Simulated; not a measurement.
# CH2FTe at 2 levels of theory: results, times and hardware

CH2FTe has 5 atoms, and is taken here with a charge of +1 and with spin multiplicity 1. A run at the r²SCAN-D4/def2-SVP level (64 basis functions) needed 0.89 s, on 2 threads of an Arm Neoverse V2. Every run below took under ten seconds.

Neighbour distances: C–Te 1.85 Å, F–H 0.95 Å, C–H 1.08 Å. No bond of normal length joins CHTe and HF, which come within 2.60 Å. Single points, computed with an electronic-structure code. Hardware for each run: 2 threads of an Arm Neoverse V2.

| Method | Basis | Energy (hartree) | Wall time | Notes |
| --- | --- | --- | --- | --- |
| r²SCAN-D4 | def2-SVP (64 functions) | −406.71000 | 0.89 s | no search from other starts; core potential |
| HF | STO-3G (39 functions) | −6683.35684 | 0.18 s |  |

No ratio is drawn from the two times, since the runs differ in settings.

The r²SCAN-D4/def2-SVP run was launched with `dft run input.yaml --threads 2 --pin off --max-ram 4350MiB --events-out events.jsonl --progress --plain --runs-dir runs`.

Times are wall-clock times, each measured once on a host shared with other jobs, which makes it rough. The times of the program are those of a development build of December 2026. Unless noted, its times include a search for a lower state from other starts. Results belong to these settings; their convergence is not shown here.
